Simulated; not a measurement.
# What PBE and CCSD(T) cost for C4H9ClOSi

C4H9ClOSi has 16 atoms, and is taken here with a charge of +1 and with spin multiplicity 2. A run at the CCSD(T)/def2-TZVPP level (365 basis functions) finished in 2.1 min, on one NVIDIA H100 GPU and 2 threads of an AMD EPYC 7R13 (Zen 3). Every run below took under five minutes.

Neighbour distances include: Si–Cl 2.13 Å, Si–O 1.61 Å, C–O 1.44 Å, C–C 1.52 Å. Single points, run with an electronic-structure code. Settings: unrestricted. Each one ran with one NVIDIA H100 GPU and 2 threads of an AMD EPYC 7R13 (Zen 3).

| Method | Basis | Energy (hartree) | Correlation energy (hartree) | Wall time | Notes |
| --- | --- | --- | --- | --- | --- |
| PBE-D4 | def2-TZVPP (365 functions) | −981.99285 | – | 10 s |  |
| r²SCAN-D4 | def2-TZVPP (365 functions) | −982.42820 | – | 12 s |  |
| B3LYP-D4 | def2-TZVPP (365 functions) | −982.67547 | – | 13 s |  |
| PBE0-D4 | def2-TZVPP (365 functions) | −982.07415 | – | 11 s |  |
| ωB97M-V | def2-TZVPP (365 functions) | −982.46233 | – | 13 s |  |
| B2PLYP | def2-TZVPP (365 functions) | −982.16384 | – | 19 s | 15 frozen orbitals |
| MP2 | def2-QZVPP (695 functions) | −981.20183 | −1.28445 | 18 s | 15 frozen orbitals |
| CCSD(T) | def2-TZVPP (365 functions) | −981.19908 | −1.31422 | 2.1 min | 15 frozen orbitals |

No ratio to PBE-D4/def2-TZVPP is drawn for the higher levels, because of different settings or searches for a lower state.

The CCSD(T)/def2-TZVPP run was launched with `dft run in.yaml --threads 2 --pin off --events-out ev --progress --plain --max-ram 22528MiB --backend cuda --devices 0, --max-vram 18GiB`.

Times are wall-clock times, each measured once on a host shared with other jobs, which makes it rough. Other jobs may have used the GPU too. The times of the program are those of a development build of December 2026. Unless noted, its times include a search for a lower state from other starts. The results hold for the settings shown, and need not be converged.
